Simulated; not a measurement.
# The cost of calculations on C2H9GaOSi

C2H9GaOSi has 14 atoms, and is taken here as neutral and with spin multiplicity 1. A run at the r²SCAN-D4/def2-SVP level (137 basis functions) finished in 3.6 s, on 2 threads of an Arm Neoverse V1. Every run below took under ten seconds.

Neighbour distances include: Ga–O 2.13 Å, Ga–C 2.02 to 2.03 Å, Si–C 1.90 Å, C–O 1.48 Å. Single points, run with an electronic-structure code. Hardware for each run: 2 threads of an Arm Neoverse V1.
- r²SCAN-D4 (def2-SVP, 137 functions; no search from other starts): 3.6 s; energy −2370.57927 hartree, HOMO–LUMO gap 5.75 eV
- HF (STO-3G, 51 functions): 0.42 s; energy −2340.35074 hartree

No ratio is drawn from the two times, since the runs differ in settings.

The r²SCAN-D4/def2-SVP run was launched with `dft run input.yaml --threads 2 --pin off --max-ram 5220MiB --events-out events.jsonl --progress --plain --runs-dir runs`.

Times are wall-clock times, each measured once on a host shared with other jobs, which makes it rough. The program was a development build of December 2026, and later builds may differ in speed. Unless noted, its times include a search for a lower state from other starts. The results hold for the settings shown, and need not be converged.
